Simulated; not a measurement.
AlNH2Se: results and run times by method

AlNH2Se (SMILES [AlH2][N]=[Se]) has 5 atoms, and is taken here as neutral and with spin multiplicity 1. A run at the r²SCAN-D4/def2-SVP level (74 basis functions) needed 1.7 s, on 2 threads of an Arm Neoverse V1. Every run below took under ten seconds.

Neighbour distances: N–Se 1.69 Å, Al–N 1.78 Å, Al–H 1.54 Å. Single points, computed with an electronic-structure code. Each one ran with 2 threads of an Arm Neoverse V1.

Method     Basis                    Energy (hartree)  Wall time  Notes
r²SCAN-D4  def2-SVP (74 functions)  −2699.39063       1.7 s      no search from other starts
HF         STO-3G (34 functions)    −2667.39907       0.22 s

No cost ratio is given, since the runs differ in settings.

The r²SCAN-D4/def2-SVP run was launched with:
    dft run input.yaml --threads 2 --pin off --max-ram 4350MiB --events-out events.jsonl --progress --plain --runs-dir runs

Times are wall-clock times, each measured once on a host shared with other jobs, which makes it rough. The program was a development build of December 2026, and later builds may differ in speed. Unless noted, its times include a search for a lower state from other starts. The results hold for the settings shown, and need not be converged.
